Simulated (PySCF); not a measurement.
# Timings for C4H4FNO2: KT3 and B3LYP

C4H4FNO2 (SMILES Oc1cnc(CF)o1) has 12 atoms, and is taken here as neutral and with spin multiplicity 1. A run at the B3LYP/def2-SVP level (132 basis functions) needed 13 s in PySCF, on 1 thread of an AMD EPYC 7571. Every run below took under a minute.

Neighbour distances include: C–F 1.38 Å, C–O 1.33 to 1.36 Å, C–N 1.29 to 1.36 Å, C–C 1.36 to 1.49 Å. Single point, computed with PySCF 2.14.0 (with in-house routines). Settings: def2-SVP (132 functions); density fitting; continuum solvent, dichloromethane. B3LYP took 13 s on 1 thread of an AMD EPYC 7571. Result: energy −459.50581 hartree, HOMO–LUMO gap 5.94 eV, dipole 3.25 D.

The geometry is the same as above. NMR calculation with field gradients, computed with PySCF 2.14.0 (with in-house routines). Settings: pcSseg-1 (156 functions); density fitting; continuum solvent, dichloromethane. KT3 took 34 s on 1 thread of an AMD EPYC 7571. Result: mean C shielding 66.2 ppm, mean H shielding 25.78 ppm, HOMO–LUMO gap 4.30 eV.

Times are wall-clock times, each measured once on a shared host, where other jobs can slow it. The results hold for the settings shown, and need not be converged.
